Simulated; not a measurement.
# Hf30WO64: results and run times by method

The system is a supercell of composition Hf30WO64. A run at the r²SCAN level (95 atoms, 1×1×1 k mesh) finished in 8.5 s, on one NVIDIA H100 GPU and 4 threads of an AMD EPYC 7R13 (Zen 3). Every run below took under ten seconds.

Cell: 95 atoms, edges of 10.589, 11.438 and 10.203 Å, angles of 90°, 90° and 62.4°, 11.53 Å³ per atom. Single points with forces, run with an electronic-structure code. Settings: a 1×1×1 k mesh; no spin polarisation. Hardware for each run: one NVIDIA H100 GPU and 4 threads of an AMD EPYC 7R13 (Zen 3).

| Method | Basis | Gap (eV) | Largest force (eV/Å) | Wall time | Notes |
| --- | --- | --- | --- | --- | --- |
| PBE | PAW (an earlier set), 420 eV | 0.04 | 0.009 | 4.5 s | started from an earlier run |
| r²SCAN | PAW (an earlier set), 500 eV | 0.05 | 0.324 | 8.5 s |  |

No ratio is drawn from the two times, since the runs differ in settings.

Times are wall-clock times, each measured once on a host shared with other jobs, which makes it rough. Other jobs may have used the GPU too. The program was a development build of December 2026, and later builds may differ in speed. Gaps lie between the cell's highest filled and lowest empty level on the k mesh. The results hold for the settings shown, and need not be converged.
